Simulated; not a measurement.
# Ba5O5: results and run times by method

Ba5O5 has 10 atoms, and is taken here with a charge of +1 and with spin multiplicity 2. A run at the B3LYP-D4/def2-TZVP level (355 basis functions) took 1.8 min, on 4 threads of an Arm Neoverse V1, building on an earlier run. Every run below took under five minutes.

Neighbour distances: Ba–Ba 3.67 to 4.49 Å, Ba–O 2.16 to 2.87 Å. Single points, computed with an electronic-structure code. Settings: def2-TZVP (355 functions); unrestricted; no search from other starts; core potential. Hardware for each run: 4 threads of an Arm Neoverse V1.
- PBE-D4 (started from an earlier run): 46 s; energy −503.82847 hartree
- B3LYP-D4 (started from an earlier run): 1.8 min; energy −504.13643 hartree
- PBE0-D4: 84 s; energy −503.65930 hartree

No ratio to PBE-D4 is drawn for B3LYP-D4 or PBE0-D4, because of different settings or a start from an earlier run.

The B3LYP-D4 run was launched with `dft run in.yaml --threads 4 --pin off --events-out ev --progress --plain --max-ram 4787MiB`.

Times are wall-clock times, each measured once on a shared host, where other jobs can slow it. The program was a development build of December 2026, and later builds may differ in speed. The results hold for the settings shown, and need not be converged.
